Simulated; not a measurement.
# Timings for Si2H6O2: HF and r²SCAN

Si2H6O2 has 10 atoms, and is taken here with a charge of +1 and with spin multiplicity 2. A run at the r²SCAN-D4/def2-SVP level (94 basis functions) needed 1.6 s, on 2 threads of an Intel Xeon 6975P-C (Granite Rapids). Every run below took under ten seconds.

Neighbour distances: Si–O 1.53 to 1.73 Å, Si–H 1.45 Å, O–H 0.97 to 1.16 Å. No bond of normal length joins SiH2O and SiH4O, which come within 1.25 Å. Single points, computed with an electronic-structure code. Settings: unrestricted. Each run used 2 threads of an Intel Xeon 6975P-C (Granite Rapids).

| Method | Basis | Energy (hartree) | Wall time | Notes |
| --- | --- | --- | --- | --- |
| r²SCAN-D4 | def2-SVP (94 functions) | −732.32144 | 1.6 s | no search from other starts |
| HF | STO-3G (34 functions) | −722.15777 | 0.52 s |  |

No cost ratio is given, since the runs differ in settings. ⟨S²⟩ of the unrestricted determinant reaches 0.97, against 0.75 for a pure spin state.

The r²SCAN-D4/def2-SVP run was launched with `dft run input.yaml --threads 2 --pin off --max-ram 4350MiB --events-out events.jsonl --progress --plain --runs-dir runs`.

Times are wall-clock times, each measured once on a host shared with other jobs, which makes it rough. The times of the program are those of a development build of December 2026. Unless noted, its times include a search for a lower state from other starts. Results belong to these settings; their convergence is not shown here.
